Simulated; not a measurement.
# C4H9Cl2Ga at 3 levels of theory: results, times and hardware

C4H9Cl2Ga has 16 atoms, and is taken here with a charge of +1 and with spin multiplicity 2. A run at the PBE-QIDH/def2-TZVP level (300 basis functions) needed 39 s, on 4 threads of an Intel Xeon at 2.5 GHz, building on an earlier run. Every run below took under five minutes.

Neighbour distances: Ga–Cl 2.15 Å, Ga–C 1.98 Å, C–C 1.53 Å, C–H 1.10 to 1.11 Å. Single points, computed with an electronic-structure code. Settings: def2-TZVP (300 functions); unrestricted; no search from other starts. Hardware for each run: 4 threads of an Intel Xeon at 2.5 GHz.
- PBE-D4 (started from an earlier run): 16 s; energy −3002.08654 hartree
- PBE0-D4: 63 s; energy −3002.21865 hartree
- PBE-QIDH (23 frozen orbitals; started from an earlier run): 39 s; energy −3001.66491 hartree

No ratio to PBE-D4 is drawn for PBE0-D4 or PBE-QIDH, because of different settings or a start from an earlier run.

The PBE-QIDH run was launched with `dft run in.yaml --threads 4 --pin off --events-out ev --progress --plain --max-ram 4787MiB`.

Times are wall-clock times, each measured once on a shared host, where other jobs can slow it. The times of the program are those of a development build of December 2026. Results belong to these settings; their convergence is not shown here.
